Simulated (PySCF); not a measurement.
# C8H4Cl2Se2 at 2 levels of theory: results, times and hardware

C8H4Cl2Se2 (SMILES Clc1cc[se]c1-c1[se]ccc1Cl) has 16 atoms, and is taken here as neutral and with spin multiplicity 1. An NMR calculation at the PBE0/pcSseg-1 level (286 basis functions) took 2.0 min in PySCF, on 1 thread of an Arm Neoverse V1. Every run below took under five minutes.

Neighbour distances: C–Se 1.85 to 1.89 Å, C–Cl 1.72 Å, C–C 1.36 to 1.43 Å, C–H 1.07 to 1.08 Å. NMR calculations, computed with PySCF 2.14.0 (with in-house routines). Settings: density fitting. Hardware for each run: 1 thread of an Arm Neoverse V1.

| Method | Basis | Mean C shielding (ppm) | Mean H shielding (ppm) | HOMO–LUMO gap (eV) | Wall time | Notes |
| --- | --- | --- | --- | --- | --- | --- |
| B3LYP | def2-SVP (232 functions) | 60.8 | 24.85 | 4.07 | 63 s |  |
| PBE0 | pcSseg-1 (286 functions) | 49.4 | 24.27 | 4.41 | 2.0 min | also field gradients and fields on a grid |

No cost ratio is given, since the runs differ in settings.

Each time is the wall time of a single run on a host shared with other jobs, which makes it rough. The results hold for the settings shown, and need not be converged.
